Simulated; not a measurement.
# The cost of calculations on HfH3F

The system is a crystal of composition HfH3F. A run at the r²SCAN level (10 atoms, 12×12×10 k mesh) took 3.0 min, on 1 thread of an AMD EPYC 7R43 (Zen 3). Every run below took under five minutes.

Cell: 10 atoms, space group Cmcm, edges of 8.479, 8.479 and 3.873 Å, angles of 90°, 90° and 158.1°, 10.39 Å³ per atom. Single points, computed with an electronic-structure code. Settings: a 12×12×10 k mesh; no spin polarisation. Hardware for each run: 1 thread of an AMD EPYC 7R43 (Zen 3).

| Method | Basis | Gap (eV) | Pressure (GPa) | Largest force (eV/Å) | Wall time | Notes |
| --- | --- | --- | --- | --- | --- | --- |
| PBE | PAW, 420 eV | 0.06 | – | – | 60 s | started from an earlier run; also analysis of states |
| r²SCAN | PAW, 500 eV | 0.07 | −2.4 | 0.322 | 3.0 min | also forces and stress |

No ratio is drawn from the two times, since the runs differ in settings.

The r²SCAN run was launched with `dft run input.yaml --threads 1 --pin off --max-ram 2560MiB --backend cpu --events-out ev --progress --plain --runs-dir out`.

Each time is the wall time of a single run on a shared host, where other jobs can slow it. The program was a development build of December 2026, and later builds may differ in speed. Gaps are read on the k mesh, which can miss the band edges. Results belong to these settings; their convergence is not shown here.
